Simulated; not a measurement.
# The cost of calculations on Si2NH4Cl

Si2NH4Cl (SMILES Cl[SiH]1N[SiH2]1) has 8 atoms, and is taken here as neutral and with spin multiplicity 1. A run at the CCSD(T)/def2-TZVPP level (213 basis functions) finished in 75 s, on 2 threads of an Arm Neoverse V2. Every run below took under five minutes.

Neighbour distances include: Si–Cl 2.06 Å, Si–Si 2.22 Å, Si–N 1.71 to 1.74 Å, Si–H 1.48 to 1.49 Å. Single points, run with an electronic-structure code. Each run used 2 threads of an Arm Neoverse V2.

| Method | Basis | Energy (hartree) | Correlation energy (hartree) | HOMO–LUMO gap (eV) | Dipole (D) | Wall time | Notes |
| --- | --- | --- | --- | --- | --- | --- | --- |
| LDA | def2-TZVPP (213 functions) | −1092.18687 | – | 4.54 | – | 1.4 s |  |
| BLYP-D4 | def2-TZVPP (213 functions) | −1096.43924 | – | 4.63 | – | 2.5 s |  |
| B97M-V | def2-TZVPP (213 functions) | −1096.18022 | – | 5.06 | – | 11 s |  |
| r²SCAN-D4 | def2-TZVPP (213 functions) | −1096.34399 | – | 5.16 | 1.70 | 6.5 s | also forces |
| HSE06-D4 | def2-TZVPP (213 functions) | −1095.97782 | – | 5.78 | – | 4.2 s |  |
| PBE0-D4 | def2-TZVPP (213 functions) | −1096.00184 | – | 6.55 | – | 3.5 s |  |
| ωB97X-V | def2-TZVPP (213 functions) | −1096.27584 | – | 10.80 | – | 10 s |  |
| B2PLYP | def2-TZVPP (213 functions) | −1096.03827 | – | – | – | 6.5 s | 16 frozen orbitals |
| MP2 | def2-QZVPP (387 functions) | −1094.97400 | −0.68604 | – | – | 23 s | 16 frozen orbitals |
| RPA@PBE | def2-TZVPP (213 functions) | −1095.27900 | −1.08118 | – | – | 4.6 s | 16 frozen orbitals |
| CCSD(T) | def2-TZVPP (213 functions) | −1094.96266 | −0.70840 | – | – | 75 s | 16 frozen orbitals |

With matching settings and hardware, B2PLYP/def2-TZVPP took about 4.5 times as long as LDA/def2-TZVPP, RPA@PBE/def2-TZVPP about 3.1 times and CCSD(T)/def2-TZVPP about 51 times. No ratio to LDA/def2-TZVPP is drawn for r²SCAN-D4/def2-TZVPP or MP2/def2-QZVPP, since the runs differ in settings.

The CCSD(T)/def2-TZVPP run was launched with `dft run in.yaml --threads 2 --pin off --events-out ev --progress --plain --max-ram 4352MiB`.

Times are wall-clock times, each measured once on a shared host, where other jobs can slow it. The times of the program are those of a development build of December 2026. Unless noted, its times include a search for a lower state from other starts. The results hold for the settings shown, and need not be converged.
